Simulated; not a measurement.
# How long does HSE06 take for MgSnAs2?

The system is a crystal of composition MgSnAs2. A run at the HSE06 level (4 atoms, 4×4×4 k mesh) needed 46 s, on 2 threads of an AMD EPYC 9R45 (Zen 5). Every run below took under five minutes.

Cell: 4 atoms, space group P-4m2, edges of 4.242, 4.242 and 6.120 Å, angles of 90°, 27.54 Å³ per atom. Single points with forces, stress and bands on a path, run with an electronic-structure code. Settings: no spin polarisation. Hardware for each run: 2 threads of an AMD EPYC 9R45 (Zen 5).

| Method | Basis | k mesh | Gap (eV) | Pressure (GPa) | Largest force (eV/Å) | Wall time | Notes |
| --- | --- | --- | --- | --- | --- | --- | --- |
| PBE | PAW, 420 eV | 6×6×4 | none | 1.8 | 0.142 | 3.7 s | also fields on a grid |
| r²SCAN | PAW, 500 eV | 6×6×4 | 0.34 | 0.0 | 0.001 | 4.2 s |  |
| HSE06 | PAW, 420 eV | 4×4×4 | 0.66 | 0.1 | 0.079 | 46 s |  |
| PBE0 | PAW, 420 eV | 4×4×4 | 1.28 | −0.1 | 0.096 | 56 s |  |

No ratio to PBE is drawn for r²SCAN, HSE06 or PBE0, since the runs differ in settings.

The starting cell is the same as above. Relaxation of cell and atoms, run with an electronic-structure code. Settings: plane waves to 420 eV with PAW; a 4×4×4 k mesh; no spin polarisation. HSE06 took 2.1 min on 2 threads of an AMD EPYC 9R45 (Zen 5). Result: relaxed volume 27.59 Å³/atom, gap 0.65 eV.

Starting cell: 4 atoms, space group P-4m2, edges of 4.301, 4.301 and 6.160 Å, angles of 90°, 28.49 Å³ per atom. Relaxations of cell and atoms, computed with an electronic-structure code. Settings: a 6×6×4 k mesh; no spin polarisation. Each one ran with 2 threads of an AMD EPYC 9R45 (Zen 5).

| Method | Basis | Relaxed volume (Å³/atom) | Gap (eV) | Wall time |
| --- | --- | --- | --- | --- |
| LDA | PAW, 420 eV | 26.65 | none | 8.0 s |
| r²SCAN | PAW, 500 eV | 27.54 | 0.34 | 14 s |

No cost ratio is given, since the runs differ in settings.

The HSE06 (single point) run was launched with `dft run input.yaml --threads 2 --pin off --max-ram 2211MiB --backend cpu --events-out ev --progress --plain --runs-dir out`.

Each time is the wall time of a single run on a shared host, where other jobs can slow it. The times of the program are those of a development build of December 2026. Gaps are read on the k mesh, which can miss the band edges. Results belong to these settings; their convergence is not shown here.
